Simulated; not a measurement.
# The cost of calculations on Si2NH5

Si2NH5 (SMILES [SiH]N[SiH3]) has 8 atoms, and is taken here as neutral and with spin multiplicity 3, which need not be its ground state. A run at the PBE0/def2-TZVPD level (168 basis functions) finished in 7.8 s, on 1 thread of an Arm Neoverse V2.

Neighbour distances: Si–N 1.74 to 1.77 Å, Si–H 1.49 to 1.55 Å, N–H 1.02 Å. Single point, run with an electronic-structure code. Settings: def2-TZVPD (168 functions); unrestricted. PBE0 took 7.8 s on 1 thread of an Arm Neoverse V2. Result: energy −636.38990 hartree.

Another geometry was used too. Neighbour distances: Si–N 1.73 to 1.74 Å, Si–H 1.46 to 1.49 Å, N–H 1.01 Å. Single point, computed with an electronic-structure code. Settings: def2-SVP (75 functions); unrestricted; no search from other starts. r²SCAN-D4 took 4.2 s on 1 thread of an Arm Neoverse V2. Result: energy −636.34897 hartree.

The PBE0/def2-TZVPD run was launched with `dft run input.yaml --threads 1 --pin off --max-ram 2610MiB --events-out events.jsonl --progress --plain --runs-dir runs`.

Times are wall-clock times, each measured once on a host shared with other jobs, which makes it rough. The program was a development build of December 2026, and later builds may differ in speed. Unless noted, its times include a search for a lower state from other starts. Results belong to these settings; their convergence is not shown here.
